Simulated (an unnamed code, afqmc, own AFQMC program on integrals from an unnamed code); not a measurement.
# C2HCl2FSi: results and run times by method

C2HCl2FSi has 7 atoms, and is taken here with a charge of +1 and with spin multiplicity 2. A run at the CCSD(T)/def2-TZVPP level (233 basis functions) took 50 s in the unnamed code, on one NVIDIA H100 GPU and 1 thread of an AMD EPYC 7R13 (Zen 3).

Neighbour distances include: Si–Cl 2.03 Å, Si–F 1.61 Å, Si–C 1.81 Å, C–C 1.22 Å. The geometry need not be a minimum. Single points, computed with the unnamed code. Settings: unrestricted. Each one ran with one NVIDIA H100 GPU and 1 thread of an AMD EPYC 7R13 (Zen 3).

| Method | Basis | Energy (hartree) | Correlation energy (hartree) | Wall time | Notes |
| --- | --- | --- | --- | --- | --- |
| PBE | def2-TZVP (210 functions) | −1385.67267 | – | 6.0 s |  |
| r²SCAN | def2-TZVP (210 functions) | −1386.21541 | – | 8.0 s |  |
| B3LYP | def2-TZVP (210 functions) | −1386.42544 | – | 6.5 s |  |
| PBE0 | def2-TZVP (210 functions) | −1385.75913 | – | 4.7 s |  |
| ωB97M-V | def2-TZVP (210 functions) | −1386.26118 | – | 10 s |  |
| B2PLYP | def2-TZVP (210 functions) | −1385.87218 | – | 7.5 s | 18 frozen orbitals |
| MP2 | def2-QZVPP (411 functions) | −1384.65971 | −1.05808 | 20 s | 18 frozen orbitals |
| CCSD(T) | def2-TZVPP (233 functions) | −1384.62406 | −1.06520 | 50 s | 18 frozen orbitals |

No ratio to PBE/def2-TZVP is drawn for the higher levels, because of different settings or searches for a lower state.

The geometry is the same as above. Single point, computed with afqmc (an in-house AFQMC program). Settings: def2-SVP (101 functions); unrestricted; 33 correlated electrons; integrals made beforehand. AFQMC/CISD (phaseless, with the CISD trial state; statistical error 0.70 millihartree) result: energy −1383.71811 hartree.

The CCSD(T)/def2-TZVPP run was launched with `dft run in.yaml --threads 1 --pin off --events-out ev --progress --plain --max-ram 24576MiB --backend cuda --devices 0, --max-vram 18GiB`.

Each time is the wall time of a single run on a host shared with other jobs, which makes it rough. Other jobs may have used the GPU too. The times of the unnamed code are those of a development build of December 2026. Unless noted, its times include a search for a lower state from other starts. Results belong to these settings; their convergence is not shown here.
